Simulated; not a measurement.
Timings for C2H9ClSSi2: PBE, CCSD(T) and more

C2H9ClSSi2 (SMILES C[SiH2]S[SiH](C)Cl) has 15 atoms, and is taken here as neutral and with spin multiplicity 1. A run at the CCSD(T)/def2-TZVPP level (356 basis functions) needed 14 s, on one NVIDIA H100 GPU and 2 threads of an AMD EPYC 7R13 (Zen 3). Every run below took under a minute.

Neighbour distances include: Si–Cl 2.07 Å, Si–S 2.12 to 2.15 Å, Si–C 1.85 to 1.86 Å, Si–H 1.48 to 1.49 Å. Single points, run with an electronic-structure code. Each run used one NVIDIA H100 GPU and 2 threads of an AMD EPYC 7R13 (Zen 3).

Method     Basis                       Energy (hartree)  Correlation energy (hartree)  HOMO–LUMO gap (eV)  Dipole (D)  Wall time  Notes
PBE-D4     def2-TZVPP (356 functions)  −1518.45318       –                             5.54                1.29        10 s       also forces
r²SCAN-D4  def2-TZVPP (356 functions)  −1519.06760       –                             6.18                1.34        9.0 s      also forces
B3LYP-D4   def2-TZVPP (356 functions)  −1519.32656       –                             7.18                1.30        6.0 s      also forces
PBE0-D4    def2-TZVPP (356 functions)  −1518.60112       –                             7.61                –           8.0 s
ωB97X-V    def2-TZVPP (356 functions)  −1518.98331       –                             11.98               –           8.5 s
B2PLYP     def2-TZVPP (356 functions)  −1518.64042       –                             –                   –           9.0 s      22 frozen orbitals
MP2        def2-QZVPP (664 functions)  −1517.18483       −1.04799                      –                   –           11 s       22 frozen orbitals
CCSD(T)    def2-TZVPP (356 functions)  −1517.18774       −1.09657                      –                   –           14 s       22 frozen orbitals

No ratio to PBE-D4/def2-TZVPP is drawn for the higher levels, because of different settings or a GPU on a shared host.

The CCSD(T)/def2-TZVPP run was launched with:
    dft run in.yaml --threads 2 --pin off --events-out ev --progress --plain --max-ram 32768MiB --backend cuda --devices 0, --max-vram 18GiB

Each time is the wall time of a single run on a shared host, where other jobs can slow it. Other jobs may have used the GPU too. The program was a development build of December 2026, and later builds may differ in speed. Unless noted, its times include a search for a lower state from other starts. Results belong to these settings; their convergence is not shown here.
